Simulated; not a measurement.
# BSiHOF at 2 levels of theory: results, times and hardware

BSiHOF (SMILES [O-][SiH]=BF) has 5 atoms, and is taken here with a charge of −1 and with spin multiplicity 1. A run at the r²SCAN-D4/def2-SVPD level (98 basis functions) took 1.7 s, on 1 thread of an Intel Xeon 6975P-C (Granite Rapids).

Neighbour distances: Si–O 1.54 Å, B–Si 1.87 Å, B–F 1.40 Å, Si–H 1.57 Å. Single points, run with an electronic-structure code. Each one ran with 1 thread of an Intel Xeon 6975P-C (Granite Rapids).

| Method | Basis | Energy (hartree) | HOMO–LUMO gap (eV) | Wall time | Notes |
| --- | --- | --- | --- | --- | --- |
| r²SCAN-D4 | def2-SVPD (98 functions) | −489.66851 | 1.36 | 1.7 s | no search from other starts |
| HF | STO-3G (25 functions) | −482.11554 | – | 0.10 s |  |

No ratio is drawn from the two times, since the runs differ in settings. The highest filled level lies above zero in at least one run, where the extra charge is then held only by the finite basis.

The r²SCAN-D4/def2-SVPD run was launched with `dft run input.yaml --threads 1 --pin off --max-ram 2610MiB --events-out events.jsonl --progress --plain --runs-dir runs`.

Times are wall-clock times, each measured once on a shared host, where other jobs can slow it. The times of the program are those of a development build of December 2026. Unless noted, its times include a search for a lower state from other starts. The results hold for the settings shown, and need not be converged.
